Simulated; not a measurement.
C2H10ClNSi at 12 levels of theory: results, times and hardware

C2H10ClNSi has 15 atoms, and is taken here as neutral and with spin multiplicity 1. A run at the CCSD(T)/def2-TZVPP level (317 basis functions) needed 3.6 min, on 8 threads of an Arm Neoverse V2. Every run below took under five minutes.

Neighbour distances include: Si–Cl 2.08 Å, Si–N 1.86 Å, C–N 1.45 to 1.46 Å, Si–H 1.48 to 1.50 Å. No bond of normal length joins C2H9ClNSi and H, which come within 1.08 Å. The geometry comes from a search for a transition state. Single points, computed with an electronic-structure code. Each one ran with 8 threads of an Arm Neoverse V2.

Method     Basis                       Energy (hartree)  Correlation energy (hartree)  HOMO–LUMO gap (eV)  Wall time  Notes
BLYP-D4    def2-TZVPP (317 functions)  −886.65395        –                             –                   1.7 s
PBE-D4     def2-TZVPP (317 functions)  −886.20145        –                             –                   1.6 s
B97M-V     def2-TZVPP (317 functions)  −886.51445        –                             –                   7.5 s
r²SCAN-D4  def2-TZVPP (317 functions)  −886.57932        –                             –                   3.1 s
HF         STO-3G (43 functions)       −874.44918        –                             –                   0.10 s
B3LYP-D4   def2-TZVPP (317 functions)  −886.77926        –                             –                   2.2 s
PBE0-D4    def2-TZVPP (317 functions)  −886.28527        –                             7.00                2.5 s
ωB97M-V    def2-TZVPP (317 functions)  −886.58326        –                             –                   6.5 s
B2PLYP     def2-TZVPP (317 functions)  −886.33193        –                             –                   4.5 s      13 frozen orbitals
MP2        def2-QZVPP (611 functions)  −885.48494        −1.00353                      –                   20 s       13 frozen orbitals
RPA@PBE    def2-TZVPP (317 functions)  −885.97754        −1.58950                      –                   4.5 s      13 frozen orbitals
CCSD(T)    def2-TZVPP (317 functions)  −885.49156        −1.03902                      –                   3.6 min    13 frozen orbitals

At the same numerical settings on the same kind of machine, B2PLYP/def2-TZVPP took about 2.9 times as long as PBE-D4/def2-TZVPP, RPA@PBE/def2-TZVPP about 2.9 times and CCSD(T)/def2-TZVPP about 140 times. No ratio to PBE-D4/def2-TZVPP is drawn for MP2/def2-QZVPP, since the runs differ in settings.

The CCSD(T)/def2-TZVPP run was launched with:
    dft run in.yaml --threads 8 --pin off --events-out ev --progress --plain --max-ram 19148MiB

Each time is the wall time of a single run on a host shared with other jobs, which makes it rough. The program was a development build of December 2026, and later builds may differ in speed. Unless noted, its times include a search for a lower state from other starts. The results hold for the settings shown, and need not be converged.
